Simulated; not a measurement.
Timings for CH3SSi: PBE, CCSD(T) and more

CH3SSi (SMILES [SiH2]=C=[SH+]) has 6 atoms, and is taken here with a charge of +1 and with spin multiplicity 1. A run at the CCSD(T)/def2-TZVPP level (157 basis functions) finished in 9.5 s, on 2 threads of an Arm Neoverse V2. Every run below took under ten seconds.

Neighbour distances: C–S 1.57 Å, Si–C 1.71 Å, S–H 1.37 Å, Si–H 1.47 Å. Single points, computed with an electronic-structure code. Settings: def2-TZVPP (157 functions). Hardware for each run: 2 threads of an Arm Neoverse V2.

Method     Energy (hartree)  Correlation energy (hartree)  HOMO–LUMO gap (eV)  Wall time  Notes
PBE-D4     −726.88147        –                             –                   1.1 s
r²SCAN-D4  −727.16870        –                             –                   2.2 s
B3LYP-D4   −727.29580        –                             –                   1.6 s
PBE0-D4    −726.93669        –                             3.96                1.4 s
ωB97M-V    −727.18333        –                             –                   4.7 s
CCSD(T)    −726.23844        −0.48410                      –                   9.5 s      11 frozen orbitals

With matching settings and hardware, r²SCAN-D4 took about 2.1 times as long as PBE-D4, ωB97M-V about 4.5 times and CCSD(T) about 9.1 times.

The CCSD(T) run was launched with:
    dft run in.yaml --threads 2 --pin off --events-out ev --progress --plain --max-ram 4352MiB

Times are wall-clock times, each measured once on a host shared with other jobs, which makes it rough. The times of the program are those of a development build of December 2026. Unless noted, its times include a search for a lower state from other starts. Results belong to these settings; their convergence is not shown here.
